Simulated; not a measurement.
# The cost of calculations on C4H7

C4H7 (SMILES [CH]1CCC1) has 11 atoms, and is taken here as neutral and with spin multiplicity 2. A run at the CCSD(T)/def2-SVP level (91 basis functions) took 8.5 s, on 4 threads of an Arm Neoverse V1.

Neighbour distances: C–C 1.49 to 1.55 Å, C–H 1.08 to 1.10 Å. Single points, computed with an electronic-structure code. Settings: unrestricted. Hardware for each run: 4 threads of an Arm Neoverse V1.

| Method | Basis | Energy (hartree) | Correlation energy (hartree) | Dipole (D) | Wall time | Notes |
| --- | --- | --- | --- | --- | --- | --- |
| LDA | def2-TZVPP (222 functions) | −155.10903 | – | – | 1.4 s |  |
| revPBE-D4 | def2-TZVPP (222 functions) | −156.58010 | – | – | 2.7 s |  |
| B97M-V | def2-TZVPP (222 functions) | −156.60567 | – | – | 11 s |  |
| r²SCAN-D4 | def2-TZVPP (222 functions) | −156.50503 | – | 0.22 | 6.0 s | also forces |
| HSE06-D4 | def2-TZVPP (222 functions) | −156.40387 | – | – | 3.9 s |  |
| PBE0-D4 | def2-TZVPP (222 functions) | −156.41431 | – | – | 3.5 s |  |
| r²SCANh-D4 | def2-TZVPP (222 functions) | −156.50061 | – | – | 6.5 s |  |
| PBE-QIDH | def2-TZVPP (222 functions) | −156.38279 | – | – | 6.0 s | 4 frozen orbitals |
| MP2 | def2-TZVPP (222 functions) | −156.17358 | −0.65014 | – | 2.9 s | 4 frozen orbitals |
| RPA@PBE | def2-TZVPP (222 functions) | −156.59271 | −1.10776 | – | 5.5 s | 4 frozen orbitals |
| CCSD(T) | def2-SVP (91 functions) | −155.95643 | −0.60136 | – | 8.5 s | 4 frozen orbitals |

No ratio to LDA/def2-TZVPP is drawn for the higher levels, because of different settings or searches for a lower state.

Neighbour distances at the start: C–C 1.50 to 1.56 Å, C–H 1.10 to 1.12 Å. Geometry optimisations, computed with an electronic-structure code. Settings: unrestricted. Each run used 4 threads of an Intel Xeon at 2.5 GHz (Skylake/Cascade Lake).

| Method | Basis | Energy (hartree) | Dipole (D) | Wall time |
| --- | --- | --- | --- | --- |
| PBE-D4 | def2-SVP (91 functions) | −156.21763 | 0.22 | 6.9 s |
| r²SCAN-D4 | def2-TZVPP (222 functions) | −156.50510 | 0.22 | 79 s |
| B3LYP-D4 | def2-TZVPP (222 functions) | −156.61813 | 0.21 | 58 s |

No ratio to PBE-D4/def2-SVP is drawn for r²SCAN-D4/def2-TZVPP or B3LYP-D4/def2-TZVPP, since the runs differ in settings.

The CCSD(T)/def2-SVP run was launched with `dft run in.yaml --threads 4 --pin off --events-out ev --progress --plain --max-ram 10444MiB`.

Times are wall-clock times, each measured once on a host shared with other jobs, which makes it rough. The program was a development build of December 2026, and later builds may differ in speed. Unless noted, its times include a search for a lower state from other starts. The results hold for the settings shown, and need not be converged.
